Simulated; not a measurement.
# What PBE and HSE06 cost for Al8N8

The system is an interface cell of composition Al8N8. A run at the HSE06 level (16 atoms, 9×9×1 k mesh) finished in 56 s, on one NVIDIA H100 GPU and 2 threads of an AMD EPYC 7R13 (Zen 3).

Cell: 16 atoms, edges of 3.113, 3.113 and 20.287 Å, angles of 90°, 90° and 120°. Single points, computed with an electronic-structure code. Settings: plane waves to 420 eV with PAW (an earlier set); no spin polarisation. Each run used one NVIDIA H100 GPU and 2 threads of an AMD EPYC 7R13 (Zen 3).

| Method | k mesh | Gap (eV) | Wall time | Notes |
| --- | --- | --- | --- | --- |
| PBE-D3(BJ) | 12×12×2 | 3.64 | 15 s | also forces |
| HSE06 | 9×9×1 | 5.00 | 56 s |  |

No ratio is drawn from the two times, since the runs differ in settings.

Another structure of this composition, at the start: 16 atoms, edges of 3.086, 3.086 and 20.114 Å, angles of 90°, 90° and 120°. Relaxation of the atoms and part of the cell, run with an electronic-structure code. Further output: fields on a grid. Settings: plane waves to 500 eV with PAW (an earlier set); a 12×12×2 k mesh; no spin polarisation. r²SCAN+rVV10 took 71 s on 4 threads of an Arm Neoverse V1. Result: gap 4.02 eV.

The r²SCAN+rVV10 run was launched with `dft run input.yaml --threads 4 --pin off --max-ram 10240MiB --backend cpu --events-out ev --progress --plain --runs-dir out`.

Each time is the wall time of a single run on a host shared with other jobs, which makes it rough. Other jobs may have used the GPU too. The times of the program are those of a development build of December 2026. Gaps lie between the cell's highest filled and lowest empty level on the k mesh. The results hold for the settings shown, and need not be converged.
